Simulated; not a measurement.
# Timings for LiNO2: HF and r²SCAN

LiNO2 has 4 atoms, and is taken here as neutral and with spin multiplicity 1. A run at the r²SCAN-D4/def2-SVP level (51 basis functions) needed 3.3 s, on 1 thread of an AMD EPYC (Zen 3). Every run below took under ten seconds.

Neighbour distances: O–O 1.39 Å, N–O 1.18 Å, Li–O 1.72 to 2.10 Å, Li–N 1.92 Å. Single points, computed with an electronic-structure code. Each one ran with 1 thread of an AMD EPYC (Zen 3).

| Method | Basis | Energy (hartree) | Wall time | Notes |
| --- | --- | --- | --- | --- |
| r²SCAN-D4 | def2-SVP (51 functions) | −212.28792 | 3.3 s | no search from other starts |
| HF | STO-3G (20 functions) | −208.63972 | 0.77 s |  |

No ratio is drawn from the two times, since the runs differ in settings. A busy host probably lengthened the run of r²SCAN-D4/def2-SVP.

The r²SCAN-D4/def2-SVP run was launched with `dft run input.yaml --threads 1 --pin off --max-ram 2610MiB --events-out events.jsonl --progress --plain --runs-dir runs`.

Each time is the wall time of a single run on a shared host, where other jobs can slow it. The program was a development build of December 2026, and later builds may differ in speed. Unless noted, its times include a search for a lower state from other starts. The results hold for the settings shown, and need not be converged.
